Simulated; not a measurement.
YN3H6: results and run times by method

YN3H6 has 10 atoms, and is taken here with a charge of +1 and with spin multiplicity 2. A run at the PBE0-D4/def2-TZVP level (169 basis functions) needed 3.2 s, on 4 threads of an Arm Neoverse V1, building on an earlier run. Every run below took under ten seconds.

Neighbour distances: Y–N 2.15 Å, N–H 1.02 Å. Single points, computed with an electronic-structure code. Settings: def2-TZVP (169 functions); unrestricted; no search from other starts; core potential; started from an earlier run. Each run used 4 threads of an Arm Neoverse V1.

Method     Energy (hartree)  Wall time
PBE-D4     −205.89558        2.7 s
r²SCAN-D4  −206.00865        5.5 s
PBE0-D4    −205.86978        3.2 s

No ratio to PBE-D4 is drawn for r²SCAN-D4 or PBE0-D4, because of a start from an earlier run.

The PBE0-D4 run was launched with:
    dft run in.yaml --threads 4 --pin off --events-out ev --progress --plain --max-ram 3916MiB

Each time is the wall time of a single run on a shared host, where other jobs can slow it. The program was a development build of December 2026, and later builds may differ in speed. The results hold for the settings shown, and need not be converged.
